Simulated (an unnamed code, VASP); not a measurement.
# Timings for NaI: PBE, G₀W₀@PBE and more

The system is a crystal of composition NaI. A run at the G₀W₀@PBE level (2 atoms, 4×4×4 k mesh) needed 91 s in the unnamed code, on 2 threads of an Intel Xeon 6975P-C (Granite Rapids).

Cell: 2 atoms, space group Pm-3m, edges of 4.041 Å, angles of 90°, 32.98 Å³ per atom. Single points, run with the unnamed code. Settings: no spin polarisation.

| Method | Basis | k mesh | Gap (eV) | Pressure (GPa) | Correlation energy (eV/atom) | Wall time | Hardware | Notes |
| --- | --- | --- | --- | --- | --- | --- | --- | --- |
| PBE | PAW, 420 eV | 6×6×6 | 2.30 | 0.3 | – | 1.3 s | 2 threads, Arm Neoverse V1 | also forces, stress and bands on a path |
| PBEsol | PAW, 420 eV | 4×4×4 | 2.20 | −0.5 | – | 0.45 s | 4 threads, Arm Neoverse V1 | also forces and stress |
| r²SCAN | PAW, 500 eV | 6×6×6 | 3.06 | 0.0 | – | 1.9 s | 2 threads, Arm Neoverse V1 | also forces and stress |
| HSE06 | PAW, 420 eV | 4×4×4 | 3.24 | 0.2 | – | 6.9 s | 4 threads, Arm Neoverse V1 | also forces and stress |
| RPA@PBE | norm-conserving potentials, 1197 eV | 4×4×4 | – | – | −9.672 | 4.2 min | 1 × NVIDIA H100 + 2 threads, AMD EPYC 7R13 (Zen 3) | response to 258 eV, extrapolated; also fields on a grid |
| G₀W₀@HSE06 | PAW, 420 eV | 4×4×4 | 4.49 | – | – | 57 s | 2 threads, Intel Xeon 6975P-C (Granite Rapids) | 248 empty bands; screening to 140 eV; contour deformation |
| G₀W₀@PBE | PAW, 420 eV | 4×4×4 | 4.04 | – | – | 91 s | 2 threads, Intel Xeon 6975P-C (Granite Rapids) | 455 empty bands; screening to 210 eV; contour deformation |
| G₀W₀@r²SCAN | PAW, 500 eV | 4×4×4 | 4.42 | – | – | 22 s | 2 threads, Intel Xeon 6975P-C (Granite Rapids) | 248 empty bands; screening to 140 eV; contour deformation |

No ratio to PBE is drawn for the higher levels, since the runs differ in hardware or settings. From PBEsol to HSE06 the gap goes from 2.20 to 3.24 eV. The 4.49 eV of G₀W₀@HSE06 is a quasiparticle gap; its starting point has 3.24 eV.

The cell is the same as above. Single points, run with VASP 6.6.1. Settings: a 4×4×4 k mesh; no spin polarisation.

| Method | Basis | Gap (eV) | Pressure (GPa) | Notes |
| --- | --- | --- | --- | --- |
| PBE | PAW (I, Na_pv), 520 eV | 2.29 | 0.5 |  |
| r²SCAN | PAW (I, Na_pv), 520 eV | 3.06 | 0.2 |  |
| HF | PAW (I, Na_pv), 520 eV | 9.26 | 2.2 | also fields on a grid |
| HSE06 | PAW (I, Na_pv), 520 eV | 3.22 | 0.2 |  |
| G₀W₀@PBE | PAW (I_GW, Na_sv_GW), 500 eV | 4.20 | – | 256 bands; screening to 140 eV; PRECFOCK = Fast |

The gap is 0.93 eV wider with HSE06 than with PBE. The 4.20 eV of G₀W₀@PBE is a quasiparticle gap; its starting point has 2.29 eV.

The starting cell is the same as above. Relaxation of cell and atoms, run with VASP 6.6.1. Settings: plane waves to 600 eV with PAW (I, Na_pv); a 4×4×4 k mesh; no spin polarisation. HSE06 result: relaxed volume 33.34 Å³/atom, gap 3.21 eV.

Starting cell: 2 atoms, space group Pm-3m, edges of 4.062 Å, angles of 90°, 33.52 Å³ per atom. Relaxations of cell and atoms, computed with VASP 6.6.1. Settings: plane waves to 600 eV with PAW (I, Na_pv); a 6×6×6 k mesh; no spin polarisation.

| Method | Relaxed volume (Å³/atom) | Gap (eV) |
| --- | --- | --- |
| LDA | 29.99 | 2.19 |
| r²SCAN | 32.79 | 3.08 |

The cell relaxes to 32.79 Å³ per atom with r²SCAN, against 29.99 with LDA.

The G₀W₀@PBE (unnamed code) run was launched with `dft run input.yaml --threads 2 --pin off --max-ram 3686MiB --backend cpu --events-out ev --progress --plain --runs-dir out`.

Each time is the wall time of a single run on a host shared with other jobs, which makes it rough. Other jobs may have used the GPU too. The unnamed code was a development build of December 2026, and later builds may differ in speed. Gaps are read on the k mesh, which can miss the band edges. The results hold for the settings shown, and need not be converged.
